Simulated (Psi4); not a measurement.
# SbF3 at 3 levels of theory: results, times and hardware

SbF3 has 4 atoms, and is taken here with a charge of −1 and with spin multiplicity 2. A run at the PBE0/def2-SVPD level (101 basis functions) took 37 s in Psi4, on 1 thread of an Intel Xeon Platinum 8488C (Sapphire Rapids). Every run below took under a minute.

Neighbour distances: Sb–F 1.95 Å. Single points, computed with Psi4 1.11. Settings: def2-SVPD (101 functions); unrestricted; core potential. Each run used 1 thread of an Intel Xeon Platinum 8488C (Sapphire Rapids).

| Method | Energy (hartree) | Wall time | Notes |
| --- | --- | --- | --- |
| revPBE | −539.61827 | 24 s |  |
| r²SCAN | −539.63984 | 56 s |  |
| PBE0 | −539.39028 | 37 s | also forces |

No ratio to revPBE is drawn for r²SCAN or PBE0, since the runs differ in settings. The highest filled level lies above zero in at least one run, where the extra charge is then held only by the finite basis.

The PBE0 run was launched with `psi4 --qcschema job.json -n 1 --memory 1600MB`.

Each time is the wall time of a single run on a host shared with other jobs, which makes it rough. Results belong to these settings; their convergence is not shown here.
